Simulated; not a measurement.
# What PBE and PBE0 cost for B2NH7

B2NH7 has 10 atoms, and is taken here with a charge of +1 and with spin multiplicity 2. A run at the PBE0-D4/def2-TZVP level (135 basis functions) finished in 1.5 s, on 4 threads of an Arm Neoverse V1, building on an earlier run.

Neighbour distances: B–N 1.56 Å, B–B 1.90 Å, N–H 1.02 Å, B–H 1.20 to 1.35 Å. Single points, run with an electronic-structure code. Settings: def2-TZVP (135 functions); unrestricted; no search from other starts; started from an earlier run. Hardware for each run: 4 threads of an Arm Neoverse V1.
- PBE-D4: 1.2 s; energy −108.17478 hartree
- r²SCAN-D4: 2.4 s; energy −108.26128 hartree
- PBE0-D4: 1.5 s; energy −108.18451 hartree

No ratio to PBE-D4 is drawn for r²SCAN-D4 or PBE0-D4, because of a start from an earlier run.

The PBE0-D4 run was launched with `dft run in.yaml --threads 4 --pin off --events-out ev --progress --plain --max-ram 3916MiB`.

Times are wall-clock times, each measured once on a shared host, where other jobs can slow it. The times of the program are those of a development build of December 2026. Results belong to these settings; their convergence is not shown here.
